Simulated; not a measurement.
# Li32SbCl31: results and run times by method

The system is a supercell of composition Li32SbCl31. A run at the HSE06 level (64 atoms, 1×1×1 shifted k mesh) finished in 18 s, on one NVIDIA GB200 GPU and 8 threads of an Arm Neoverse V2. Every run below took under a minute.

Cell: 64 atoms, edges of 10.133 Å, angles of 90°, 16.26 Å³ per atom. Single points with forces, populations and analysis of states, computed with an electronic-structure code. Settings: a 1×1×1 shifted k mesh; no spin polarisation; symmetry off. Each run used one NVIDIA GB200 GPU and 8 threads of an Arm Neoverse V2.

| Method | Basis | Gap (eV) | Largest force (eV/Å) | Wall time |
| --- | --- | --- | --- | --- |
| r²SCAN | PAW, 500 eV | none | 0.085 | 3.9 s |
| HSE06 | PAW, 420 eV | 0.91 | 0.062 | 18 s |

No cost ratio is given, since the runs differ in settings.

The HSE06 run was launched with `dft run in.yaml --threads 8 --pin off --max-ram 118750MiB --runs-dir r --events-out ev --progress --plain --backend cuda --devices 0, --max-vram 170GiB`.

Each time is the wall time of a single run on a host shared with other jobs, which makes it rough. Other jobs may have used the GPU too. The times of the program are those of a development build of December 2026. Gaps lie between the cell's highest filled and lowest empty level on the k mesh. The 1×1×1 mesh is coarse, and a denser one would cost more. The results hold for the settings shown, and need not be converged.
